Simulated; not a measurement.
# How long does CCSD(T) take for Al9?

Al9 has 9 atoms, and is taken here with a charge of +1 and with spin multiplicity 1. A run at the CCSD(T)/def2-SVP level (162 basis functions) finished in 20 s, on 4 threads of an Arm Neoverse V2, building on an earlier run. Every run below took under a minute.

Neighbour distances: Al–Al 2.47 to 2.99 Å. Single points, run with an electronic-structure code. Settings: no search from other starts; started from an earlier run. Each run used 4 threads of an Arm Neoverse V2.
- PBE-D4 (def2-TZVP, 333 functions; also forces): 12 s; energy −2180.59910 hartree, HOMO–LUMO gap 0.84 eV
- r²SCAN-D4 (def2-TZVP, 333 functions): 26 s; energy −2181.52064 hartree, HOMO–LUMO gap 0.98 eV
- BHLYP-D4 (def2-TZVP, 333 functions): 28 s; energy −2181.71188 hartree, HOMO–LUMO gap 3.32 eV
- PBE0-D4 (def2-TZVP, 333 functions): 24 s; energy −2180.76066 hartree, HOMO–LUMO gap 2.09 eV
- B2PLYP (def2-TZVP, 333 functions; 45 frozen orbitals): 28 s; energy −2180.67956 hartree
- CCSD(T) (def2-SVP, 162 functions; 45 frozen orbitals): 20 s; energy −2176.92212 hartree, correlation energy −0.67641 hartree

No ratio to PBE-D4/def2-TZVP is drawn for the higher levels, since the runs differ in settings.

The CCSD(T)/def2-SVP run was launched with `dft run in.yaml --threads 4 --pin off --events-out ev --progress --plain --max-ram 4787MiB`.

Each time is the wall time of a single run on a shared host, where other jobs can slow it. The times of the program are those of a development build of December 2026. Results belong to these settings; their convergence is not shown here.
